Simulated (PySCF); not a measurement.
C5H10OSe: results and run times by method

C5H10OSe (SMILES COC1CCC[Se]1) has 17 atoms, and is taken here as neutral and with spin multiplicity 1. An NMR calculation at the PBE0/3-21G level (96 basis functions) needed 9.6 s in PySCF, on 1 thread of an Arm Neoverse V1. Every run below took under a minute.

Neighbour distances: C–Se 1.98 to 2.03 Å, C–O 1.38 to 1.40 Å, C–C 1.52 Å, C–H 1.09 to 1.10 Å. NMR calculations, computed with PySCF 2.14.0 (with in-house routines). Settings: density fitting. Each run used 1 thread of an Arm Neoverse V1.

Method  Basis                      Mean C shielding (ppm)  Mean H shielding (ppm)  HOMO–LUMO gap (eV)  Wall time  Notes
BP86    pcSseg-1 (193 functions)   124.8                   28.63                   4.25                58 s       also field gradients, a triplet excitation and fields on a grid
OPBE    def2-SVPD (244 functions)  142.5                   28.74                   4.20                57 s
PBE0    3-21G (96 functions)       162.2                   30.26                   6.53                9.6 s

No ratio to BP86/pcSseg-1 is drawn for PBE0/3-21G, since the runs differ in settings.

Each time is the wall time of a single run on a shared host, where other jobs can slow it. The results hold for the settings shown, and need not be converged.
